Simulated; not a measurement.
# How long does CCSD(T) take for SiPNHO?

SiPNHO (SMILES O[Si]=[N+]=[P-]) has 5 atoms, and is taken here as neutral and with spin multiplicity 2. A run at the CCSD(T)/def2-SVP level (69 basis functions) needed 9.6 s, on 1 thread of an Arm Neoverse V2. Every run below took under a minute.

Neighbour distances: P–N 1.54 Å, Si–O 1.67 Å, Si–N 1.74 Å, O–H 0.96 Å. Single points, computed with an electronic-structure code. Settings: unrestricted. Each one ran with 1 thread of an Arm Neoverse V2.
- PBE0 (def2-TZVPD, 172 functions; also forces): 16 s; energy −761.10984 hartree, dipole 2.21 D
- MP2 (def2-TZVPP, 160 functions; 12 frozen orbitals): 22 s; energy −760.30189 hartree, correlation energy −0.64218 hartree
- CCSD(T) (def2-SVP, 69 functions; 12 frozen orbitals): 9.6 s; energy −759.83075 hartree, correlation energy −0.56526 hartree

No ratio to PBE0/def2-TZVPD is drawn for MP2/def2-TZVPP or CCSD(T)/def2-SVP, since the runs differ in settings. ⟨S²⟩ of the unrestricted determinant reaches 1.02, against 0.75 for a pure spin state. The T1 diagnostic reaches 0.046, so coupled cluster is less dependable here than usual.

Another geometry was used too. Neighbour distances: P–N 1.54 Å, Si–O 1.62 Å, Si–N 1.70 Å, O–H 0.96 Å. Single point, run with an electronic-structure code. Settings: def2-SVP (69 functions); unrestricted; no search from other starts. r²SCAN-D4 took 3.3 s on 1 thread of an Arm Neoverse V2. Result: energy −760.99468 hartree.

The CCSD(T)/def2-SVP run was launched with `dft run input.yaml --threads 1 --pin off --max-ram 2610MiB --events-out events.jsonl --progress --plain --runs-dir runs`.

Each time is the wall time of a single run on a shared host, where other jobs can slow it. The program was a development build of December 2026, and later builds may differ in speed. Unless noted, its times include a search for a lower state from other starts. The results hold for the settings shown, and need not be converged.
